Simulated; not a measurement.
InGa26As26 at 3 levels of theory: results, times and hardware

The system is a supercell of composition InGa26As26 with a charge of +3 per cell. A run at the HSE06 level (53 atoms, 1×1×1 shifted k mesh) finished in 35 s, on one NVIDIA H100 GPU and 2 threads of an AMD EPYC 7R13 (Zen 3). Every run below took under a minute.

Cell: 53 atoms, edges of 12.017 Å, angles of 60°, 23.15 Å³ per atom. Single points with forces, run with an electronic-structure code. Settings: no spin polarisation. Each one ran with one NVIDIA H100 GPU and 2 threads of an AMD EPYC 7R13 (Zen 3).

Method  Basis                         k mesh         Gap (eV)  Largest force (eV/Å)  Wall time
PBE     PAW (an earlier set), 420 eV  2×2×2 shifted  0.45      0.157                 13 s
r²SCAN  PAW (an earlier set), 500 eV  1×1×1 shifted  0.62      0.216                 7.3 s
HSE06   PAW (an earlier set), 420 eV  1×1×1 shifted  –         0.241                 35 s

No ratio to PBE is drawn for r²SCAN or HSE06, since the runs differ in settings. At one k point in this cell, the results of HSE06 may be off.

Each time is the wall time of a single run on a shared host, where other jobs can slow it. Other jobs may have used the GPU too. The program was a development build of December 2026, and later builds may differ in speed. Gaps lie between the cell's highest filled and lowest empty level on the k mesh. Results belong to these settings; their convergence is not shown here.
